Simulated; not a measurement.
# The cost of calculations on Ta7O19F

The system is a supercell of composition Ta7O19F with a charge of −2 per cell. A run at the HSE06 level (27 atoms, 1×1×1 shifted k mesh) took 14 s, on one NVIDIA H100 GPU and 2 threads of an AMD EPYC 7R13 (Zen 3), building on an earlier run.

Cell: 27 atoms, edges of 12.505, 6.727 and 13.272 Å, angles of 68.6°, 30.1° and 81.3°, 18.07 Å³ per atom. Single points with forces, computed with an electronic-structure code. Settings: a 1×1×1 shifted k mesh; no spin polarisation. Hardware for each run: one NVIDIA H100 GPU and 2 threads of an AMD EPYC 7R13 (Zen 3).

| Method | Basis | Gap (eV) | Largest force (eV/Å) | Wall time | Notes |
| --- | --- | --- | --- | --- | --- |
| PBEsol | PAW (an earlier set), 550 eV | 3.10 | 0.032 | 5.5 s |  |
| r²SCAN | PAW (an earlier set), 500 eV | 3.53 | 0.306 | 7.1 s |  |
| HSE06 | PAW (an earlier set), 420 eV | 4.62 | 0.659 | 14 s | started from an earlier run; also populations and analysis of states |

No ratio to PBEsol is drawn for r²SCAN or HSE06, since the runs differ in settings.

Each time is the wall time of a single run on a host shared with other jobs, which makes it rough. Other jobs may have used the GPU too. The program was a development build of December 2026, and later builds may differ in speed. Gaps lie between the cell's highest filled and lowest empty level on the k mesh. The 1×1×1 mesh is coarse, and a denser one would cost more. The results hold for the settings shown, and need not be converged.
